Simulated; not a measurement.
# The cost of calculations on C2H5AlSi

C2H5AlSi has 9 atoms, and is taken here as neutral and with spin multiplicity 1. A run at the CCSD(T)/def2-TZVPP level (216 basis functions) finished in 72 s, on 2 threads of an Arm Neoverse V2.

Neighbour distances: Si–C 1.71 Å, Al–C 1.79 to 1.89 Å, Si–H 1.48 Å, C–H 1.09 Å. Single points, run with an electronic-structure code. Settings: def2-TZVPP (216 functions). Hardware for each run: 2 threads of an Arm Neoverse V2.

| Method | Energy (hartree) | Correlation energy (hartree) | HOMO–LUMO gap (eV) | Wall time | Notes |
| --- | --- | --- | --- | --- | --- |
| PBE-D4 | −610.67502 | – | – | 3.1 s |  |
| r²SCAN-D4 | −610.96021 | – | – | 7.0 s |  |
| B3LYP-D4 | −611.12499 | – | – | 3.3 s |  |
| PBE0-D4 | −610.72887 | – | 2.75 | 4.3 s |  |
| ωB97M-V | −610.97990 | – | – | 12 s |  |
| CCSD(T) | −610.00074 | −0.59422 | – | 72 s | 12 frozen orbitals |

With matching settings and hardware, r²SCAN-D4 took about 2.3 times as long as PBE-D4, ωB97M-V about 3.8 times and CCSD(T) about 24 times.

The CCSD(T) run was launched with `dft run in.yaml --threads 2 --pin off --events-out ev --progress --plain --max-ram 4352MiB`.

Times are wall-clock times, each measured once on a host shared with other jobs, which makes it rough. The times of the program are those of a development build of December 2026. Unless noted, its times include a search for a lower state from other starts. Results belong to these settings; their convergence is not shown here.
